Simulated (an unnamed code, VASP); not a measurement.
# How long does HSE06 take for Zn10O10?

The system is a slab of composition Zn10O10. A run at the HSE06 level (20 atoms, 4×3×1 k mesh) took 89 s in the unnamed code, on 4 threads of an Intel Xeon 6975P-C (Granite Rapids).

Cell: 20 atoms, edges of 3.250, 5.210 and 27.197 Å, angles of 90°. Single points, computed with the unnamed code. Settings: no spin polarisation. Hardware for each run: 4 threads of an Intel Xeon 6975P-C (Granite Rapids).

| Method | Basis | k mesh | Gap (eV) | Wall time |
| --- | --- | --- | --- | --- |
| r²SCAN | PAW, 500 eV | 8×5×1 | 0.98 | 25 s |
| HSE06 | PAW, 420 eV | 4×3×1 | 2.13 | 89 s |

No cost ratio is given, since the runs differ in settings.

The cell is the same as above. Single points with forces, stress and fields on a grid, computed with VASP 6.6.1. Settings: an 8×5×1 k mesh; no spin polarisation. Each run used 1 MPI rank on an AMD EPYC (Zen 5).

| Method | Basis | Gap (eV) | Largest force (eV/Å) |
| --- | --- | --- | --- |
| PBE | PAW (O, Zn), 520 eV | 0.60 | 1.576 |
| r²SCAN | PAW (O, Zn), 580 eV | 0.96 | 1.928 |

The forces show that the atoms are well away from equilibrium.

Another structure of this composition, at the start: 20 atoms, edges of 3.225, 5.196 and 26.103 Å, angles of 90°. Relaxation of the atoms, run with the unnamed code. Settings: plane waves to 500 eV with PAW (an earlier set); a 7×4×1 k mesh; no spin polarisation. r²SCAN+rVV10 took 2.9 min on 4 threads of an Intel Xeon 6975P-C (Granite Rapids). Result: gap 1.18 eV.

The HSE06 run was launched with `dft run input.yaml --threads 4 --pin off --max-ram 11776MiB --backend cpu --events-out ev --progress --plain --runs-dir out`.

Each time is the wall time of a single run on a host shared with other jobs, which makes it rough. The times of the unnamed code are those of a development build of December 2026. Gaps lie between the cell's highest filled and lowest empty level on the k mesh. The results hold for the settings shown, and need not be converged.
